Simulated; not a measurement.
# P3S: results and run times by method

P3S has 4 atoms, and is taken here as neutral and with spin multiplicity 2. A run at the CCSD(T)/def2-TZVPP level (168 basis functions) finished in 23 s, on 4 threads of an Intel Xeon 6975P-C (Granite Rapids), building on an earlier run.

Neighbour distances: P–S 2.11 Å, P–P 2.11 Å. Single points, computed with an electronic-structure code. Settings: unrestricted; no search from other starts. Hardware for each run: 4 threads of an Intel Xeon 6975P-C (Granite Rapids).

| Method | Basis | Energy (hartree) | Correlation energy (hartree) | Dipole (D) | Wall time | Notes |
| --- | --- | --- | --- | --- | --- | --- |
| BLYP-D4 | def2-TZVP (148 functions) | −1422.32615 | – | – | 1.0 s | started from an earlier run |
| PBE-D4 | def2-TZVP (148 functions) | −1421.68480 | – | – | 1.1 s | started from an earlier run |
| r²SCAN-D4 | def2-TZVP (148 functions) | −1422.20330 | – | 0.27 | 2.4 s | started from an earlier run; also forces |
| HF | 6-31G (52 functions) | −1419.49081 | – | – | 0.25 s |  |
| HSE06-D4 | def2-TZVP (148 functions) | −1421.76096 | – | – | 1.7 s | started from an earlier run |
| PBE0-D4 | def2-TZVP (148 functions) | −1421.78820 | – | – | 2.3 s | started from an earlier run |
| r²SCAN0-D4 | def2-TZVP (148 functions) | −1422.17974 | – | – | 3.0 s | started from an earlier run |
| MP2 | def2-TZVP (148 functions) | −1420.34112 | −0.54173 | – | 1.4 s | 20 frozen orbitals; started from an earlier run |
| RPA@PBE | def2-TZVP (148 functions) | −1420.69011 | −0.96131 | – | 1.6 s | 20 frozen orbitals; started from an earlier run |
| CCSD(T) | def2-TZVPP (168 functions) | −1420.44482 | −0.64507 | – | 23 s | 20 frozen orbitals; started from an earlier run |

No ratio to PBE-D4/def2-TZVP is drawn for the higher levels, because of different settings or a start from an earlier run. ⟨S²⟩ of the unrestricted determinant reaches 1.20, against 0.75 for a pure spin state. The T1 diagnostic reaches 0.046, so coupled cluster is less dependable here than usual.

The CCSD(T)/def2-TZVPP run was launched with `dft run in.yaml --threads 4 --pin off --events-out ev --progress --plain --max-ram 3916MiB`.

Times are wall-clock times, each measured once on a shared host, where other jobs can slow it. The program was a development build of December 2026, and later builds may differ in speed. Results belong to these settings; their convergence is not shown here.
